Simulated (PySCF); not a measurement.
# C5H9BO3: results and run times by method

C5H9BO3 (SMILES CC(=O)C1CCOBO1) has 18 atoms, and is taken here as neutral and with spin multiplicity 1. An NMR calculation at the PBE0/pcSseg-1 level (198 basis functions) finished in 64 s in PySCF, on 1 thread of an Arm Neoverse N1. Every run below took under five minutes.

Neighbour distances include: C–O 1.21 to 1.42 Å, B–O 1.35 to 1.37 Å, C–C 1.50 to 1.53 Å, C–H 1.10 to 1.11 Å. NMR calculations, computed with PySCF 2.14.0 (with in-house routines). Settings: pcSseg-1 (198 functions); density fitting. Each run used 1 thread of an Arm Neoverse N1.
- PBE: 79 s; mean C shielding 96.5 ppm, mean H shielding 28.12 ppm, HOMO–LUMO gap 3.91 eV
- PBE0 (continuum solvent, chloroform; also field gradients): 64 s; mean C shielding 101.1 ppm, mean H shielding 28.16 ppm, HOMO–LUMO gap 6.71 eV

No ratio is drawn from the two times, since the runs differ in settings.

Each time is the wall time of a single run on a host shared with other jobs, which makes it rough. Results belong to these settings; their convergence is not shown here.
